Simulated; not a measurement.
How long does CCSD(T) take for CHSe?

CHSe has 3 atoms, and is taken here with a charge of +1 and with spin multiplicity 3, which need not be its ground state. A run at the CCSD(T)/def2-QZVPP level (176 basis functions) finished in 33 min, on 1 thread of an Arm Neoverse V2.

Neighbour distances: C–Se 1.84 Å, Se–H 1.48 Å. Single points, run with an electronic-structure code. Settings: def2-QZVPP (176 functions). Each one ran with 1 thread of an Arm Neoverse V2.

Method   Energy (hartree)  Correlation energy (hartree)  Wall time  Notes
BLYP     −2439.82044       –                             28 s       unrestricted
PBE      −2439.37673       –                             14 s       unrestricted
B97M-V   −2439.34343       –                             38 s       unrestricted
r²SCAN   −2439.75333       –                             21 s       unrestricted
HF       −2437.89150       –                             19 s       unrestricted
B3LYP    −2439.81733       –                             20 s       unrestricted
PBE0     −2439.44752       –                             20 s       unrestricted
ωB97M-V  −2439.62185       –                             23 s       unrestricted
B2PLYP   −2439.33396       –                             17 s       15 frozen orbitals; unrestricted
CCSD(T)  −2438.16885       −0.30018                      33 min     15 frozen orbitals; restricted open-shell

No ratio to PBE is drawn for the higher levels, because of different settings or searches for a lower state. ⟨S²⟩ of the unrestricted determinant reaches 2.65, against 2.00 for a pure spin state. The T1 diagnostic reaches 0.060, so coupled cluster is less dependable here than usual.

The CCSD(T) run was launched with:
    dft run in.yaml --threads 1 --pin off --events-out ev --progress --plain --max-ram 2393MiB

Each time is the wall time of a single run on a host shared with other jobs, which makes it rough. The times of the program are those of a development build of December 2026. Unless noted, its times include a search for a lower state from other starts. Results belong to these settings; their convergence is not shown here.
